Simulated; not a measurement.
What LDA and r²SCAN cost for AuS

The system is a crystal of composition AuS. A run at the r²SCAN level (4 atoms, 10×10×6 k mesh) took 8.9 s, on 2 threads of an Arm Neoverse V2.

Cell: 4 atoms, space group P6_3/mmc, edges of 3.920, 3.920 and 5.777 Å, angles of 90°, 90° and 120°, 19.22 Å³ per atom. Single points with forces, stress and populations, computed with an electronic-structure code. Settings: a 10×10×6 k mesh; no spin polarisation. Hardware for each run: 2 threads of an Arm Neoverse V2.

Method  Basis        Gap (eV)  Pressure (GPa)  Wall time  Notes
LDA     PAW, 420 eV  none      −8.1            3.2 s
PBEsol  PAW, 420 eV  none      −5.4            3.1 s
r²SCAN  PAW, 500 eV  none      −2.0            8.9 s      also fields on a grid

No ratio to LDA is drawn for r²SCAN, since the runs differ in settings.

The r²SCAN run was launched with:
    dft run input.yaml --threads 2 --pin off --max-ram 2662MiB --backend cpu --events-out ev --progress --plain --runs-dir out

Times are wall-clock times, each measured once on a shared host, where other jobs can slow it. The times of the program are those of a development build of December 2026. Results belong to these settings; their convergence is not shown here.
